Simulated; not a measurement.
The cost of calculations on C2H4OSe

C2H4OSe (SMILES [SeH]C1CO1) has 8 atoms, and is taken here as neutral and with spin multiplicity 3, which need not be its ground state. A run at the CCSD(T)/def2-SVP level (94 basis functions) finished in 3.0 min, on 1 thread of an Arm Neoverse V1.

Neighbour distances include: C–Se 1.94 Å, C–O 1.40 to 1.42 Å, C–C 1.46 Å, Se–H 1.47 Å. Single points, run with an electronic-structure code. Settings: def2-SVP (94 functions); unrestricted. Each run used 1 thread of an Arm Neoverse V1.

Method   Energy (hartree)  Correlation energy (hartree)  Wall time  Notes
PBE      −2554.22104       –                             15 s
revPBE   −2554.52256       –                             14 s
r²SCAN   −2554.66669       –                             36 s
HF       −2552.12119       –                             14 s
B3LYP    −2554.78808       –                             20 s
BHLYP    −2554.64318       –                             24 s
PBE0     −2554.30112       –                             22 s
MP2      −2552.79964       −0.67846                      9.6 s      12 frozen orbitals
CCSD(T)  −2552.85117       −0.72998                      3.0 min    12 frozen orbitals

No ratio to PBE is drawn for the higher levels, because of different settings or searches for a lower state. MP2 gives 93 % of the correlation energy of CCSD(T).

The CCSD(T) run was launched with:
    dft run job.yaml --threads 1 --pin off --max-ram 2610MiB --events-out events.jsonl --progress --plain --runs-dir runs

Times are wall-clock times, each measured once on a shared host, where other jobs can slow it. The program was a development build of December 2026, and later builds may differ in speed. Unless noted, its times include a search for a lower state from other starts. The results hold for the settings shown, and need not be converged.
